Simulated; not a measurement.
# C6H8Cl2 at 2 levels of theory: results, times and hardware

C6H8Cl2 (SMILES CC1=CCC(Cl)C1Cl) has 16 atoms, and is taken here as neutral and with spin multiplicity 3, which need not be its ground state. A run at the PBE0/def2-SVPD level (238 basis functions) took 10 s, on 4 threads of an Arm Neoverse V2.

Neighbour distances: C–Cl 1.82 to 1.85 Å, C–C 1.35 to 1.54 Å, C–H 1.10 to 1.11 Å. Single point, run with an electronic-structure code. Settings: def2-SVPD (238 functions); unrestricted. PBE0 took 10 s on 4 threads of an Arm Neoverse V2. Result: energy −1152.70010 hartree.

Another geometry was used too. Neighbour distances: C–Cl 1.79 to 1.80 Å, C–C 1.33 to 1.53 Å, C–H 1.07 to 1.09 Å. Single point, computed with an electronic-structure code. Settings: def2-SVP (160 functions); unrestricted; no search from other starts. r²SCAN-D4 took 5.1 s on 4 threads of an Arm Neoverse V2. Result: energy −1153.04692 hartree.

The PBE0/def2-SVPD run was launched with `dft run input.yaml --threads 4 --pin off --max-ram 7830MiB --events-out events.jsonl --progress --plain --runs-dir runs`.

Each time is the wall time of a single run on a shared host, where other jobs can slow it. The times of the program are those of a development build of December 2026. Unless noted, its times include a search for a lower state from other starts. Results belong to these settings; their convergence is not shown here.
